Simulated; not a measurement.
# The cost of calculations on Ti36N36H2

The system is a slab of composition Ti36N36H2. A run at the r²SCAN level (74 atoms, 4×4×1 k mesh) took 1.9 min, on 8 threads of an Intel Xeon 6975P-C (Granite Rapids). Every run below took under five minutes.

Cell: 74 atoms, edges of 8.994, 8.994 and 21.860 Å, angles of 90°. Single points with forces, computed with an electronic-structure code. Settings: a 4×4×1 k mesh; no spin polarisation.

| Method | Basis | Gap (eV) | Largest force (eV/Å) | Wall time | Hardware |
| --- | --- | --- | --- | --- | --- |
| LDA | PAW, 420 eV | none | 2.499 | 59 s | 8 threads, Intel Xeon 6975P-C (Granite Rapids) |
| PBE | PAW, 420 eV | none | 2.034 | 56 s | 8 threads, Intel Xeon 6975P-C (Granite Rapids) |
| r²SCAN | PAW, 500 eV | none | 2.140 | 1.9 min | 8 threads, Intel Xeon 6975P-C (Granite Rapids) |
| r²SCAN | PAW, 500 eV | none | 2.140 | 11 s | 1 × NVIDIA H100 + 4 threads, AMD EPYC 7R13 (Zen 3) |

No ratio to PBE is drawn for r²SCAN (CPU) or r²SCAN (GPU), since the runs differ in hardware or settings. The forces show that the atoms are well away from equilibrium.

The r²SCAN (CPU) run was launched with `dft run input.yaml --threads 8 --pin off --max-ram 15360MiB --backend cpu --events-out ev --progress --plain --runs-dir out`.

Times are wall-clock times, each measured once on a host shared with other jobs, which makes it rough. Other jobs may have used the GPU too. The times of the program are those of a development build of December 2026. Results belong to these settings; their convergence is not shown here.
